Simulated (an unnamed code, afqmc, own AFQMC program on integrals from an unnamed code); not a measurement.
What PBE and CCSD(T) cost for CH3ClOSi

CH3ClOSi has 7 atoms, and is taken here as neutral and with spin multiplicity 1. A run at the CCSD(T)/def2-QZVPP level (344 basis functions) needed 8.5 s in the unnamed code, on one NVIDIA H100 GPU and 1 thread of an AMD EPYC 7R13 (Zen 3).

Neighbour distances: Si–Cl 2.05 Å, Si–O 1.53 Å, Si–C 1.85 Å, C–H 1.10 Å. Single points, computed with the unnamed code. Hardware for each run: one NVIDIA H100 GPU and 1 thread of an AMD EPYC 7R13 (Zen 3).

Method    Basis                       Energy (hartree)  Correlation energy (hartree)  Wall time  Notes
PBE       def2-TZVP (154 functions)   −864.50823        –                             5.5 s      unrestricted
r²SCAN    def2-TZVP (154 functions)   −864.86031        –                             6.0 s      unrestricted
HF        def2-SVP (79 functions)     −862.63655        –                             1.3 s      unrestricted
B3LYP     def2-TZVP (154 functions)   −865.01186        –                             4.8 s      unrestricted
PBE0      def2-TZVP (154 functions)   −864.57087        –                             7.5 s      unrestricted
ωB97M-V   def2-TZVP (154 functions)   −864.89247        –                             14 s       unrestricted
B2PLYP    def2-TZVP (154 functions)   −864.64124        –                             9.5 s      12 frozen orbitals; unrestricted
CCSD(T)   def2-TZVPP (188 functions)  −863.82690        −0.77655                      2.3 s      12 frozen orbitals
CCSD(T)   def2-QZVPP (344 functions)  −863.91050        −0.83281                      8.5 s      12 frozen orbitals
CCSDT(Q)  def2-SVP (79 functions)     −863.24258        −0.60602                      10 s       12 frozen orbitals

No ratio to PBE/def2-TZVP is drawn for the higher levels, because of different settings or searches for a lower state.

The geometry is the same as above. Single point, run with afqmc (an in-house AFQMC program). Settings: def2-SVP (79 functions); 24 correlated electrons; integrals made beforehand. AFQMC/HF (phaseless, with the HF trial state; statistical error 0.86 millihartree) result: energy −863.24954 hartree.

The CCSD(T)/def2-QZVPP run was launched with:
    dft run in.yaml --threads 1 --pin off --events-out ev --progress --plain --max-ram 15360MiB --backend cuda --devices 0, --max-vram 18GiB

Each time is the wall time of a single run on a host shared with other jobs, which makes it rough. Other jobs may have used the GPU too. The unnamed code was a development build of December 2026, and later builds may differ in speed. Unless noted, its times include a search for a lower state from other starts. The results hold for the settings shown, and need not be converged.
